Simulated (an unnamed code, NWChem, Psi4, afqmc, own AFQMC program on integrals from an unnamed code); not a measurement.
# What PBE cost for CH6N

CH6N (SMILES C[NH3+]) has 8 atoms, and is taken here with a charge of +1 and with spin multiplicity 1.

Neighbour distances: C–N 1.50 Å, N–H 1.02 Å, C–H 1.09 Å. Single points, run with the unnamed code.

| Method | Basis | Energy (hartree) | Correlation energy (hartree) | HOMO–LUMO gap (eV) | Wall time | Hardware | Notes |
| --- | --- | --- | --- | --- | --- | --- | --- |
| BLYP | def2-TZVP (98 functions) | −96.20035 | – | 9.38 | 7.2 s | 1 thread, Arm Neoverse N1 |  |
| PBE | def2-TZVP (98 functions) | −96.11839 | – | 9.54 | 7.2 s | 1 thread, Arm Neoverse N1 |  |
| r²SCAN | def2-TZVP (98 functions) | −96.18907 | – | 10.79 | 12 s | 1 thread, Arm Neoverse N1 |  |
| HF | def2-TZVP (98 functions) | −95.61721 | – | 18.68 | 3.9 s | 1 thread, Arm Neoverse N1 |  |
| B3LYP | def2-TZVP (98 functions) | −96.25669 | – | 11.38 | 9.0 s | 1 thread, Arm Neoverse N1 |  |
| HSE06 | def2-TZVP (98 functions) | −96.12885 | – | 11.24 | 8.1 s | 1 thread, Arm Neoverse N1 |  |
| PBE0 | def2-TZVP (98 functions) | −96.13454 | – | 12.02 | 7.5 s | 1 thread, Arm Neoverse N1 |  |
| PBE-QIDH | def2-TZVP (98 functions) | −96.11786 | – | – | 11 s | 1 thread, Arm Neoverse N1 | 2 frozen orbitals |
| MP2 | def2-TZVP (98 functions) | −95.99792 | −0.38071 | – | 4.2 s | 1 thread, Arm Neoverse N1 | 2 frozen orbitals |
| RPA@PBE | def2-TZVP (98 functions) | −96.24318 | −0.64341 | – | 14 s | 1 thread, Arm Neoverse N1 | 2 frozen orbitals |
| CCSD(T) | def2-TZVP (98 functions) | −96.04024 | −0.42303 | – | 22 s | 1 thread, Arm Neoverse N1 | 2 frozen orbitals |
| CCSDT | STO-3G (16 functions) | −94.60656 | −0.14789 | – | 0.36 s | 1 thread, Arm Neoverse V1 | 2 frozen orbitals |
| CCSDT(Q) | STO-3G (16 functions) | −94.60665 | −0.14798 | – | 0.40 s | 1 thread, Arm Neoverse V1 | 2 frozen orbitals |
| CCSDTQ | STO-3G (16 functions) | −94.60666 | −0.14799 | – | 6.0 s | 1 thread, Arm Neoverse V1 | 2 frozen orbitals |
| full CI | STO-3G (16 functions) | −94.60666 | – | – | 62 s | 1 thread, Arm Neoverse V1 | 2 frozen orbitals |

On like hardware and at like settings, PBE0/def2-TZVP took about as long as PBE/def2-TZVP, PBE-QIDH/def2-TZVP about 1.5 times as long and MP2/def2-TZVP about 0.58 times as long. A ratio under one can come from fewer iterations or a quieter host. No ratio to PBE/def2-TZVP is drawn for some of the others, because of different hardware or settings or possibly different loads on the hosts. MP2/def2-TZVP gives 90 % of the correlation energy of CCSD(T)/def2-TZVP.

Another geometry was used too. Neighbour distances: C–N 1.49 Å, N–H 1.03 Å, C–H 1.10 Å. Single point, run with afqmc (an in-house AFQMC program). Settings: def2-TZVP (98 functions); 14 correlated electrons; integrals made beforehand. AFQMC/HF (phaseless, with the HF trial state; statistical error 1.04 millihartree) result: energy −96.04184 hartree.

Neighbour distances: C–N 1.50 Å, N–H 1.02 Å, C–H 1.09 Å. Single points, run with Psi4 1.11. Settings: def2-TZVP (98 functions).

| Method | Energy (hartree) | Correlation energy (hartree) | HOMO–LUMO gap (eV) | Notes |
| --- | --- | --- | --- | --- |
| PBE | −96.11839 | – | 9.54 | also forces |
| r²SCAN | −96.18907 | – | 10.79 |  |
| HF | −95.61721 | – | 18.68 | also forces |
| B3LYP | −96.25669 | – | 11.38 | also forces |
| B2PLYP | −96.15842 | – | – | 2 frozen orbitals; density fitting for correlation |
| MP2 | −95.99792 | −0.38071 | – | 2 frozen orbitals |
| MP3 | −96.02447 | −0.40725 | – | 2 frozen orbitals |
| CCSD | −96.02771 | −0.41049 | – | 2 frozen orbitals |

MP2 gives 93 % of the correlation energy of CCSD.

The geometry is the same as just above. Single points, run with NWChem 7.3.0. Settings: def2-TZVP (98 functions).

| Method | Energy (hartree) | Correlation energy (hartree) | HOMO–LUMO gap (eV) | Notes |
| --- | --- | --- | --- | --- |
| PBE | −96.11839 | – | 9.54 | also forces |
| r²SCAN | −96.18906 | – | 10.79 | also forces |
| HF | −95.61721 | – | 18.68 | also forces |
| PBE0 | −96.13454 | – | 12.03 | also forces |
| B2PLYP | −96.15846 | – | – | 2 frozen orbitals |
| MP2 | −95.99792 | −0.38071 | – | 2 frozen orbitals; also forces |
| CCSD(T) | −96.04024 | −0.42302 | – | 2 frozen orbitals |

MP2 gives 90 % of the correlation energy of CCSD(T).

The AFQMC/HF/def2-TZVP run was launched with `afqmc ham --method phaseless --trial hf --walkers 2400 --populations 20 --least-time 40 --time-step 0.005 --steps-per-block 20 --equilibration-blocks 112 --max-blocks 4000 --target-error 0.0011 --factor-cut 1e-05 --seed 8035 --taylor-order 6`.

Each time is the wall time of a single run on a host shared with other jobs, which makes it rough. The times of the unnamed code are those of a development build of December 2026. Unless noted, its times include a search for a lower state from other starts. Results belong to these settings; their convergence is not shown here.
